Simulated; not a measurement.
# C4H6N2S2 at 2 levels of theory: results, times and hardware

C4H6N2S2 (SMILES SCCc1cnsn1) has 14 atoms, and is taken here as neutral and with spin multiplicity 1. A run at the r²SCAN-D4/def2-SVP level (150 basis functions) finished in 2.2 s, on 4 threads of an Intel Xeon Platinum 8175M (Skylake). Every run below took under ten seconds.

Neighbour distances include: N–S 1.62 Å, C–S 1.83 Å, C–N 1.31 to 1.32 Å, C–C 1.41 to 1.53 Å. Single points, computed with an electronic-structure code. Each run used 4 threads of an Intel Xeon Platinum 8175M (Skylake).

| Method | Basis | Energy (hartree) | Wall time | Notes |
| --- | --- | --- | --- | --- |
| r²SCAN-D4 | def2-SVP (150 functions) | −1061.25803 | 2.2 s | no search from other starts |
| HF | STO-3G (54 functions) | −1046.91562 | 0.36 s |  |

No ratio is drawn from the two times, since the runs differ in settings.

The r²SCAN-D4/def2-SVP run was launched with `dft run input.yaml --threads 4 --pin off --max-ram 7830MiB --events-out events.jsonl --progress --plain --runs-dir runs`.

Times are wall-clock times, each measured once on a host shared with other jobs, which makes it rough. The times of the program are those of a development build of December 2026. Unless noted, its times include a search for a lower state from other starts. The results hold for the settings shown, and need not be converged.
